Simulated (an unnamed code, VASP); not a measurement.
# The cost of calculations on LiP

The system is a crystal of composition LiP. A relaxation of cell and atoms at the r²SCAN level (2 atoms, 9×9×9 k mesh) finished in 40 min in VASP, with 1 MPI rank on an Intel Xeon Platinum 8488C (Sapphire Rapids).

Starting cell: 4 atoms, space group R-3m, edges of 8.092 Å, angles of 22.9°, 17.59 Å³ per atom. Relaxation of cell and atoms, run with the unnamed code. Settings: plane waves to 420 eV with PAW; an 18×18×18 k mesh; no spin polarisation; PBE. Result: relaxed volume 17.58 Å³/atom, no gap.

Starting cell: 2 atoms, space group R3m, edges of 3.673 Å, angles of 56.8°, 16.24 Å³ per atom. Relaxation of cell and atoms, run with VASP 6.6.1. Settings: plane waves to 600 eV with PAW (Li_sv, P); a 9×9×9 k mesh; no spin polarisation. r²SCAN took 40 min with 1 MPI rank on an Intel Xeon Platinum 8488C (Sapphire Rapids). Result: relaxed volume 13.55 Å³/atom, no gap.

The r²SCAN run was launched with `mpirun -np 1 vasp_std > vasp.out`.

Times are wall-clock times, each measured once on a shared host, where other jobs can slow it. The unnamed code was a development build of December 2026. Results belong to these settings; their convergence is not shown here.
